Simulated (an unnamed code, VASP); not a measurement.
What PBE and HSE06 cost for HfSeO

The system is a slab of composition HfSeO. A run at the HSE06 level (3 atoms, 6×6×1 k mesh) finished in 45 s in the unnamed code, on one NVIDIA H100 GPU and 2 threads of an AMD EPYC 7R13 (Zen 3).

Cell: 3 atoms, edges of 3.454, 3.454 and 30.042 Å, angles of 90°, 90° and 120°. Single points with forces and stress, run with the unnamed code. Settings: no spin polarisation.

Method  Basis        k mesh   Gap (eV)  Largest force (eV/Å)  Wall time  Hardware                                                 Notes
PBE     PAW, 420 eV  12×12×1  1.20      0.361                 14 s       4 threads, Intel Xeon at 2.5 GHz (Skylake/Cascade Lake)  also bands on a path
r²SCAN  PAW, 500 eV  6×6×1    1.52      0.021                 7.4 s      4 threads, Arm Neoverse V1                               also fields on a grid
HSE06   PAW, 420 eV  6×6×1    2.00      0.018                 45 s       1 × NVIDIA H100 + 2 threads, AMD EPYC 7R13 (Zen 3)       also bands on a path
PBE0    PAW, 420 eV  6×6×1    2.69      0.021                 52 s       1 × NVIDIA H100 + 2 threads, AMD EPYC 7R13 (Zen 3)       also bands on a path

No ratio to PBE is drawn for r²SCAN, HSE06 or PBE0, since the runs differ in hardware and settings.

The cell is the same as above. Single points with forces and stress, computed with VASP 6.6.1. Settings: a 6×6×1 k mesh; no spin polarisation.

Method   Basis                       Gap (eV)  Largest force (eV/Å)  Hardware
PBE      PAW (Hf_pv, O, Se), 520 eV  1.20      0.266                 1 MPI rank, Intel Xeon
r²SCAN   PAW (Hf_pv, O, Se), 580 eV  1.53      0.140                 1 MPI rank, Intel Xeon
r²SCAN0  PAW (Hf_pv, O, Se), 580 eV  2.94      0.418                 1 MPI rank, AMD EPYC (Zen 3)

The starting cell is the same as above. Relaxation of the atoms and part of the cell, run with the unnamed code. Settings: plane waves to 420 eV with PAW; a 6×6×1 k mesh; no spin polarisation. HSE06 took 1.9 min on one NVIDIA H100 GPU and 2 threads of an AMD EPYC 7R13 (Zen 3). Result: gap 2.01 eV.

Another structure of this composition, at the start: 3 atoms, edges of 3.465, 3.465 and 30.042 Å, angles of 90°, 90° and 120°. Relaxations of the atoms and part of the cell, run with the unnamed code. Settings: a 12×12×1 k mesh; no spin polarisation. Each run used one NVIDIA H100 GPU and 2 threads of an AMD EPYC 7R13 (Zen 3).

Method  Basis        Gap (eV)  Wall time
PBEsol  PAW, 420 eV  1.02      16 s
r²SCAN  PAW, 500 eV  1.52      17 s

No cost ratio is given, since the runs differ in settings. A busy host probably lengthened the run of r²SCAN.

Each step of the r²SCAN0 run was launched with:
    mpirun -np 1 vasp_std > vasp.out

Each time is the wall time of a single run on a shared host, where other jobs can slow it. Other jobs may have used the GPU too. The times of the unnamed code are those of a development build of December 2026. Gaps lie between the cell's highest filled and lowest empty level on the k mesh. Results belong to these settings; their convergence is not shown here.
